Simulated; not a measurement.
# B4P4: results and run times by method

B4P4 has 8 atoms, and is taken here as neutral and with spin multiplicity 1. A run at the CCSD(T)/def2-SVP level (128 basis functions) took 2.8 s, on 4 threads of an AMD EPYC 9R45 (Zen 5), building on an earlier run.

Neighbour distances: P–P 2.31 Å, B–P 1.86 to 2.35 Å, B–B 1.62 to 1.94 Å. Single points, computed with an electronic-structure code. Settings: no search from other starts; started from an earlier run. Hardware for each run: 4 threads of an AMD EPYC 9R45 (Zen 5).
- PBE-D4 (def2-TZVP, 272 functions; also forces): 1.6 s; energy −1464.11844 hartree, HOMO–LUMO gap 2.26 eV, dipole 0.61 D
- r²SCAN-D4 (def2-TZVP, 272 functions): 2.4 s; energy −1464.70516 hartree, HOMO–LUMO gap 2.50 eV
- PBE0-D4 (def2-TZVP, 272 functions): 2.2 s; energy −1464.23109 hartree, HOMO–LUMO gap 3.85 eV
- r²SCANh-D4 (def2-TZVP, 272 functions): 3.1 s; energy −1464.69169 hartree, HOMO–LUMO gap 3.09 eV
- PBE-QIDH (def2-TZVP, 272 functions; 24 frozen orbitals): 3.9 s; energy −1463.84275 hartree
- CCSD(T) (def2-SVP, 128 functions; 24 frozen orbitals): 2.8 s; energy −1461.97328 hartree, correlation energy −0.91622 hartree

No ratio to PBE-D4/def2-TZVP is drawn for the higher levels, since the runs differ in settings.

The CCSD(T)/def2-SVP run was launched with `dft run in.yaml --threads 4 --pin off --events-out ev --progress --plain --max-ram 4787MiB`.

Times are wall-clock times, each measured once on a shared host, where other jobs can slow it. The times of the program are those of a development build of December 2026. The results hold for the settings shown, and need not be converged.
